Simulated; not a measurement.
# The cost of calculations on Ga2PH

Ga2PH has 4 atoms, and is taken here as neutral and with spin multiplicity 3, which need not be its ground state. A run at the CCSDT(Q)/cc-pVDZ level (77 basis functions) finished in 3.9 min, on 1 thread of an Arm Neoverse V1. Every run below took under five minutes.

Neighbour distances: Ga–P 2.10 to 2.38 Å, Ga–H 1.55 Å. Single points, run with an electronic-structure code. Settings: cc-pVDZ (77 functions). Hardware for each run: 1 thread of an Arm Neoverse V1.

| Method | Energy (hartree) | Correlation energy (hartree) | Wall time | Notes |
| --- | --- | --- | --- | --- |
| BLYP | −4191.67992 | – | 26 s | unrestricted |
| PBE | −4190.80063 | – | 24 s | unrestricted |
| r²SCAN | −4191.48484 | – | 73 s | unrestricted |
| HF | −4187.70044 | – | 19 s | unrestricted |
| B3LYP | −4191.65270 | – | 24 s | unrestricted |
| PBE0 | −4190.90286 | – | 12 s | unrestricted |
| ωB97M-V | −4191.30159 | – | 46 s | unrestricted |
| B2PLYP | −4190.56590 | – | 15 s | 33 frozen orbitals; unrestricted |
| MP2 | −4187.90208 | −0.20183 | 37 s | 33 frozen orbitals; unrestricted; density fitting; also forces |
| RPA@PBE | −4188.03786 | −0.38996 | 39 s | 33 frozen orbitals; unrestricted |
| SC-NEVPT2(10,10) | −4187.90156 | – | 1.8 min | frozen core; restricted open-shell |
| CCSD(T) | −4187.94699 | −0.24656 | 2.0 min | 33 frozen orbitals; unrestricted |
| CCSDT(Q) | −4187.95025 | −0.24980 | 3.9 min | 33 frozen orbitals; unrestricted |

No ratio to PBE is drawn for the higher levels, because of different settings or searches for a lower state. CCSDT(Q) lies 3.26 millihartree below CCSD(T). The T1 diagnostic reaches 0.047, so coupled cluster is less dependable here than usual.

The CCSDT(Q) run was launched with `dft run in.yaml --threads 1 --pin off --events-out ev --progress --plain --max-ram 2393MiB`.

Each time is the wall time of a single run on a shared host, where other jobs can slow it. The program was a development build of December 2026, and later builds may differ in speed. Unless noted, its times include a search for a lower state from other starts. Results belong to these settings; their convergence is not shown here.
